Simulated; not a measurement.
Timings for Ga2N2H3Br: HF and r²SCAN

Ga2N2H3Br has 8 atoms, and is taken here as neutral and with spin multiplicity 1. A run at the r²SCAN-D4/def2-SVP level (139 basis functions) took 8.1 s, on 2 threads of an Intel Xeon at 2.5 GHz (Skylake/Cascade Lake). Every run below took under a minute.

Neighbour distances: Ga–Br 2.71 to 2.83 Å, Ga–N 2.26 to 2.27 Å, N–N 1.49 Å, N–H 1.02 Å. Single points, run with an electronic-structure code. Hardware for each run: 2 threads of an Intel Xeon at 2.5 GHz (Skylake/Cascade Lake).

Method     Basis                     Energy (hartree)  Wall time  Notes
r²SCAN-D4  def2-SVP (139 functions)  −6534.25688       8.1 s      no search from other starts
HF         STO-3G (67 functions)     −6455.59570       17 s

No ratio is drawn from the two times, since the runs differ in settings.

The r²SCAN-D4/def2-SVP run was launched with:
    dft run input.yaml --threads 2 --pin off --max-ram 4350MiB --events-out events.jsonl --progress --plain --runs-dir runs

Each time is the wall time of a single run on a host shared with other jobs, which makes it rough. The program was a development build of December 2026, and later builds may differ in speed. Unless noted, its times include a search for a lower state from other starts. Results belong to these settings; their convergence is not shown here.
